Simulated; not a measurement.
# What PBE and CCSDTQ cost for GeCl

GeCl has 2 atoms, and is taken here as neutral and with spin multiplicity 6, which need not be its ground state. A run at the CCSDTQ/cc-pVDZ level (45 basis functions) took 28 s, on one NVIDIA H100 GPU and 2 threads of an AMD EPYC 7R13 (Zen 3). Every run below took under a minute.

Neighbour distances: Ge–Cl 2.18 Å. Single points, computed with an electronic-structure code. Settings: unrestricted.

| Method | Basis | Energy (hartree) | Correlation energy (hartree) | Wall time | Hardware | Notes |
| --- | --- | --- | --- | --- | --- | --- |
| PBE | cc-pVTZ (77 functions) | −2536.36621 | – | 1.8 s | 1 thread, AMD EPYC 7R13 (Zen 3) |  |
| r²SCAN | cc-pVTZ (77 functions) | −2536.83871 | – | 4.7 s | 1 thread, AMD EPYC 7R13 (Zen 3) |  |
| HF | cc-pVTZ (77 functions) | −2534.62825 | – | 1.5 s | 1 thread, AMD EPYC 7R13 (Zen 3) |  |
| B3LYP | cc-pVTZ (77 functions) | −2536.92048 | – | 1.9 s | 1 thread, AMD EPYC 7R13 (Zen 3) |  |
| PBE0 | cc-pVTZ (77 functions) | −2536.46367 | – | 1.9 s | 1 thread, AMD EPYC 7R13 (Zen 3) |  |
| ωB97M-V | cc-pVTZ (77 functions) | −2536.72800 | – | 7.5 s | 1 thread, AMD EPYC 7R13 (Zen 3) |  |
| B2PLYP | cc-pVTZ (77 functions) | −2536.32636 | – | 2.4 s | 1 thread, AMD EPYC 7R13 (Zen 3) | 19 frozen orbitals |
| RPA@PBE | cc-pVTZ (77 functions) | −2534.98600 | −0.39434 | 3.1 s | 1 thread, AMD EPYC 7R13 (Zen 3) | 19 frozen orbitals |
| CCSD(T) | cc-pVTZ (77 functions) | −2534.86353 | −0.23528 | 5.5 s | 1 thread, AMD EPYC 7R13 (Zen 3) | 19 frozen orbitals |
| CCSDT(Q) | cc-pVTZ (77 functions) | −2534.86488 | −0.23662 | 12 s | 1 × NVIDIA H100 + 2 threads, AMD EPYC 7R13 (Zen 3) | 19 frozen orbitals |
| CCSDTQ | cc-pVDZ (45 functions) | −2534.70295 | −0.16702 | 28 s | 1 × NVIDIA H100 + 2 threads, AMD EPYC 7R13 (Zen 3) | 19 frozen orbitals |

No ratio to PBE/cc-pVTZ is drawn for the higher levels, because of different hardware or settings or searches for a lower state. CCSDT(Q)/cc-pVTZ lies 1.35 millihartree below CCSD(T)/cc-pVTZ.

The CCSDTQ/cc-pVDZ run was launched with `dft run in.yaml --threads 2 --pin off --events-out ev --progress --plain --max-ram 24576MiB --backend cuda --devices 0, --max-vram 18GiB`.

Times are wall-clock times, each measured once on a host shared with other jobs, which makes it rough. Other jobs may have used the GPU too. The times of the program are those of a development build of December 2026. Unless noted, its times include a search for a lower state from other starts. Results belong to these settings; their convergence is not shown here.
